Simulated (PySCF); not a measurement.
The cost of calculations on C7H11O2Tm

C7H11O2Tm has 21 atoms, and is taken here with a charge of −1 and with spin multiplicity 1. A run at the M06-L level (212 basis functions) needed 48 s in PySCF, on 4 threads of an Arm Neoverse V1, building on an earlier run. Every run below took under a minute.

Neighbour distances include: Tm–O 2.19 Å, Tm–C 2.88 to 2.89 Å, C–O 1.35 Å, C–C 1.41 to 1.42 Å. Single points with forces, run with PySCF 2.14.0. Settings: Tm lcecp-0-SVP with ECP59, C def2-SVP, H def2-SVP, O def2-SVP (212 functions); density fitting; 13 f electrons in the core, outside the multiplicity; started from an earlier run. Hardware for each run: 4 threads of an Arm Neoverse V1.

Method  Energy (hartree)  HOMO–LUMO gap (eV)  Wall time
revPBE  −456.01398        3.20                28 s
M06-L   −456.07197        4.09                48 s

No ratio is drawn from the two times, because of a start from an earlier run.

The M06-L run was launched with:
    OMP_NUM_THREADS=4 python run.py

Each time is the wall time of a single run on a host shared with other jobs, which makes it rough. The results hold for the settings shown, and need not be converged.
